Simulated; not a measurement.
ZrBr2F2: results and run times by method

ZrBr2F2 (SMILES [F][Zr]([F])([Br])[Br]) has 5 atoms, and is taken here as neutral and with spin multiplicity 3, which need not be its ground state. A run at the PBE0/def2-TZVPD level (234 basis functions) finished in 91 s, on 2 threads of an Intel Xeon Platinum 8259CL (Cascade Lake).

Neighbour distances: Zr–Br 2.59 Å, Zr–F 1.85 Å. Single points, computed with an electronic-structure code. Settings: unrestricted. Each run used 2 threads of an Intel Xeon Platinum 8259CL (Cascade Lake).

Method     Basis                     Energy (hartree)  Wall time  Notes
r²SCAN-D4  def2-SVP (123 functions)  −5394.38300       6.3 s      no search from other starts; core potential
HF         STO-3G (73 functions)     −8788.89477       17 s

No cost ratio is given, since the runs differ in settings.

Another geometry was used too. Neighbour distances: Zr–Br 2.48 Å, Zr–F 1.88 Å. Single point, computed with an electronic-structure code. Settings: def2-TZVPD (234 functions); unrestricted; core potential. PBE0 took 91 s on 2 threads of an Intel Xeon Platinum 8259CL (Cascade Lake). Result: energy −5394.49741 hartree.

The PBE0/def2-TZVPD run was launched with:
    dft run input.yaml --threads 2 --pin off --max-ram 5220MiB --events-out events.jsonl --progress --plain --runs-dir runs

Each time is the wall time of a single run on a shared host, where other jobs can slow it. The times of the program are those of a development build of December 2026. Unless noted, its times include a search for a lower state from other starts. Results belong to these settings; their convergence is not shown here.
